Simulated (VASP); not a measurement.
# LaYAl4 at 3 levels of theory: results, times and hardware

The system is a crystal of composition LaYAl4. A run at the r²SCAN level (6 atoms, 4×4×4 k mesh) took 3.8 min in VASP, with 1 MPI rank on an Intel Xeon Platinum 8488C (Sapphire Rapids).

Cell: 6 atoms, space group F-43m, edges of 5.673 Å, angles of 60°, 21.51 Å³ per atom. Single points, run with VASP 6.6.1. Settings: no spin polarisation.

| Method | Basis | k mesh | Gap (eV) | Pressure (GPa) | Wall time | Hardware | Notes |
| --- | --- | --- | --- | --- | --- | --- | --- |
| LDA | PAW (Al, La, Y_sv), 520 eV | 5×5×5 shifted | none | −4.0 | 16 min | 1 MPI rank, Intel Xeon Platinum 8488C (Sapphire Rapids) | symmetry off; also fields on a grid |
| PBEsol | PAW (Al, La, Y_sv), 500 eV | 4×4×4 | none | −2.0 | 57 s | 1 MPI rank, Intel Xeon |  |
| r²SCAN | PAW (Al, La, Y_sv), 550 eV | 4×4×4 | none | −0.5 | 3.8 min | 1 MPI rank, Intel Xeon Platinum 8488C (Sapphire Rapids) |  |

No ratio to LDA is drawn for r²SCAN, since the runs differ in settings. The time of r²SCAN includes a first step with PBE, which took 32 s. A busy host probably lengthened the run of LDA.

Each step of the r²SCAN run was launched with `mpirun -np 1 vasp_std > vasp.out`.

Times are wall-clock times, each measured once on a host shared with other jobs, which makes it rough. Results belong to these settings; their convergence is not shown here.
